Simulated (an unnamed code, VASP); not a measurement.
Timings for BaHfO3: HSE06

The system is a periodic cell of composition BaHfO3. A run at the HSE06 level (40 atoms, 1×1×1 k mesh) took 3.3 min in VASP, on one NVIDIA H100 GPU and 1 MPI rank on an AMD EPYC 7R13 (Zen 3).

Cell: 40 atoms, edges of 8.314 Å, angles of 90°, 14.37 Å³ per atom. Single point with forces and stress, computed with VASP 6.6.1. Settings: plane waves to 520 eV with PAW (Ba_sv, Hf_pv, O); a 1×1×1 k mesh; no spin polarisation. HSE06 (PRECFOCK = Fast) took 3.3 min on one NVIDIA H100 GPU and 1 MPI rank on an AMD EPYC 7R13 (Zen 3). Result: gap 4.95 eV, pressure 2.6 GPa, largest force 0.041 eV/Å.

The time of HSE06 includes a first step with PBE, which took 38 s. A busy host probably lengthened the run of HSE06.

Starting cell: 40 atoms, space group P1, edges of 8.318 Å, angles of 90°, 14.39 Å³ per atom. Relaxation of the atoms and part of the cell, run with the unnamed code. Further output: populations. Settings: plane waves to 420 eV with PAW; a 1×1×1 shifted k mesh; no spin polarisation; symmetry off; PBEsol. Result: relaxed volume 14.37 Å³/atom, gap 4.42 eV.

Each step of the HSE06 run was launched with:
    mpirun -np 1 vasp_gam > vasp.out

Each time is the wall time of a single run on a shared host, where other jobs can slow it. Other jobs may have used the GPU too. The unnamed code was a development build of December 2026. Gaps are read on the k mesh, which can miss the band edges. The 1×1×1 mesh is coarse, and a denser one would cost more. Results belong to these settings; their convergence is not shown here.
